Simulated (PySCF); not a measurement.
# How long does B3LYP take for C12H14O6?

C12H14O6 (SMILES O=C(OCCO)c1ccc(C(=O)OCCO)cc1) has 32 atoms, and is taken here as neutral and with spin multiplicity 1. An NMR calculation at the B3LYP/pcSseg-1 level (376 basis functions) needed 5.3 min in PySCF, on 1 thread of an AMD EPYC 9R14 (Zen 4).

Neighbour distances: C–O 1.21 to 1.43 Å, C–C 1.38 to 1.54 Å, O–H 0.97 Å, C–H 1.08 to 1.10 Å. NMR calculations, computed with PySCF 2.14.0 (with in-house routines). Settings: pcSseg-1 (376 functions); density fitting. Each run used 1 thread of an AMD EPYC 9R14 (Zen 4).

| Method | Mean C shielding (ppm) | Mean H shielding (ppm) | HOMO–LUMO gap (eV) | Wall time |
| --- | --- | --- | --- | --- |
| PBE | 60.9 | 26.01 | 2.70 | 5.3 min |
| B3LYP | 58.1 | 26.23 | 4.73 | 5.3 min |
| PBE0 | 64.3 | 26.10 | 5.16 | 7.3 min |

No ratio to PBE is drawn for B3LYP or PBE0, because of possibly different loads on the hosts. A busy host probably lengthened the runs of PBE, B3LYP and PBE0.

Times are wall-clock times, each measured once on a host shared with other jobs, which makes it rough. The results hold for the settings shown, and need not be converged.
